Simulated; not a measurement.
# Timings for K4UC3O11: PBE and r²SCAN

The system is a periodic cell of composition K4UC3O11. A run at the r²SCAN level (38 atoms, 3×3×2 k mesh) finished in 3.4 min, on 1 thread of an Intel Xeon 6975P-C (Granite Rapids).

Starting cell: 38 atoms, space group C2/c, edges of 6.880, 6.880 and 12.211 Å, angles of 93.8°, 93.8° and 83.8°, 15.06 Å³ per atom. Relaxation of the atoms, computed with an electronic-structure code. Further output: populations, fields on a grid and field gradients. Settings: plane waves to 420 eV with PAW; a 3×3×2 k mesh; no spin polarisation. PBE took 4.3 min on 1 thread of an Intel Xeon 6975P-C (Granite Rapids). Result: gap 2.21 eV.

Cell: 38 atoms, space group C2/c, edges of 6.880, 6.880 and 12.211 Å, angles of 93.8°, 93.8° and 83.8°, 15.06 Å³ per atom. Single point with forces, stress, populations, fields on a grid and field gradients, run with an electronic-structure code. Settings: plane waves to 500 eV with PAW; a 3×3×2 k mesh; no spin polarisation. r²SCAN took 3.4 min on 1 thread of an Intel Xeon 6975P-C (Granite Rapids). Result: gap 2.51 eV, pressure −1.5 GPa, largest force 0.585 eV/Å.

The forces show that the atoms are well away from equilibrium.

The r²SCAN run was launched with `dft run input.yaml --threads 1 --pin off --max-ram 3072MiB --backend cpu --events-out ev --progress --plain --runs-dir out`.

Each time is the wall time of a single run on a shared host, where other jobs can slow it. The program was a development build of December 2026, and later builds may differ in speed. Gaps are read on the k mesh, which can miss the band edges. The results hold for the settings shown, and need not be converged.
